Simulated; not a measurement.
TlAs at 6 levels of theory: results, times and hardware

The system is a slab of composition TlAs. A run at the HSE06 level (2 atoms, 6×6×1 k mesh) finished in 6.7 min, on 4 threads of an Arm Neoverse N1. Every run below took under ten minutes.

Cell: 2 atoms, edges of 4.416, 4.416 and 24.600 Å, angles of 90°, 90° and 120°. Single points with forces, stress and bands on a path, run with an electronic-structure code. Settings: a 6×6×1 k mesh; no spin polarisation. Each one ran with 4 threads of an Arm Neoverse N1.

Method  Basis        Gap (eV)  Largest force (eV/Å)  Wall time  Notes
LDA     PAW, 420 eV  none      0.182                 4.6 s
PBE     PAW, 420 eV  0.04      0.130                 8.4 s      also fields on a grid
r²SCAN  PAW, 500 eV  0.24      0.002                 14 s       also fields on a grid
HSE06   PAW, 420 eV  0.51      0.060                 6.7 min
PBE0    PAW, 420 eV  1.06      0.066                 6.9 min    also fields on a grid

On like hardware and at like settings, HSE06 took about 89 times as long as LDA. No ratio to LDA is drawn for r²SCAN or PBE0, since the runs differ in settings. From PBE to HSE06 the gap goes from 0.04 to 0.51 eV.

Another structure of this composition, at the start: 2 atoms, edges of 4.486, 4.486 and 24.600 Å, angles of 90°, 90° and 120°. Relaxations of the atoms and part of the cell, run with an electronic-structure code. Settings: a 6×6×1 k mesh; no spin polarisation. Hardware for each run: 4 threads of an Arm Neoverse N1.

Method  Basis        Gap (eV)  Wall time
PBEsol  PAW, 420 eV  0.01      16 s
r²SCAN  PAW, 500 eV  0.24      41 s

No ratio is drawn from the two times, since the runs differ in settings.

The HSE06 run was launched with:
    dft run input.yaml --threads 4 --pin off --max-ram 5529MiB --backend cpu --events-out ev --progress --plain --runs-dir out

Each time is the wall time of a single run on a shared host, where other jobs can slow it. The times of the program are those of a development build of December 2026. Gaps lie between the cell's highest filled and lowest empty level on the k mesh. The results hold for the settings shown, and need not be converged.
